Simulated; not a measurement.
# Timings for CH5Al: PBE, CCSD(T) and more

CH5Al has 7 atoms, and is taken here as neutral and with spin multiplicity 1. A run at the CCSD(T)/def2-TZVPP level (143 basis functions) needed 6.0 s, on 2 threads of an Arm Neoverse V1.

Neighbour distances: Al–C 1.99 Å, C–H 1.10 Å, H–H 0.75 Å. No bond of normal length joins CH3Al and H2, which come within 3.06 Å. Single points, computed with an electronic-structure code. Each one ran with 2 threads of an Arm Neoverse V1.

| Method | Basis | Energy (hartree) | Correlation energy (hartree) | HOMO–LUMO gap (eV) | Wall time | Notes |
| --- | --- | --- | --- | --- | --- | --- |
| BLYP-D4 | def2-TZVPP (143 functions) | −283.48800 | – | – | 1.0 s |  |
| PBE-D4 | def2-TZVPP (143 functions) | −283.30091 | – | – | 0.95 s |  |
| B97M-V | def2-TZVPP (143 functions) | −283.44302 | – | – | 4.8 s |  |
| r²SCAN-D4 | def2-TZVPP (143 functions) | −283.43912 | – | – | 1.9 s |  |
| HF | STO-3G (19 functions) | −279.22713 | – | – | 0.10 s |  |
| B3LYP-D4 | def2-TZVPP (143 functions) | −283.54151 | – | – | 1.2 s |  |
| PBE0-D4 | def2-TZVPP (143 functions) | −283.33174 | – | 4.20 | 1.2 s |  |
| ωB97M-V | def2-TZVPP (143 functions) | −283.44803 | – | – | 4.1 s |  |
| PBE-QIDH | def2-TZVPP (143 functions) | −283.23292 | – | – | 2.2 s | 6 frozen orbitals |
| MP2 | def2-QZVPP (277 functions) | −282.95326 | −0.28957 | – | 6.5 s | 6 frozen orbitals |
| RPA@PBE | def2-TZVPP (143 functions) | −283.15302 | −0.51850 | – | 2.2 s | 6 frozen orbitals |
| CCSD(T) | def2-TZVPP (143 functions) | −282.97298 | −0.31836 | – | 6.0 s | 6 frozen orbitals |

On like hardware and at like settings, PBE-QIDH/def2-TZVPP took about 2.2 times as long as BLYP-D4/def2-TZVPP, RPA@PBE/def2-TZVPP about 2.2 times and CCSD(T)/def2-TZVPP about 6.0 times. No ratio to BLYP-D4/def2-TZVPP is drawn for MP2/def2-QZVPP, since the runs differ in settings.

The CCSD(T)/def2-TZVPP run was launched with `dft run in.yaml --threads 2 --pin off --events-out ev --progress --plain --max-ram 4352MiB`.

Each time is the wall time of a single run on a shared host, where other jobs can slow it. The times of the program are those of a development build of December 2026. Unless noted, its times include a search for a lower state from other starts. The results hold for the settings shown, and need not be converged.
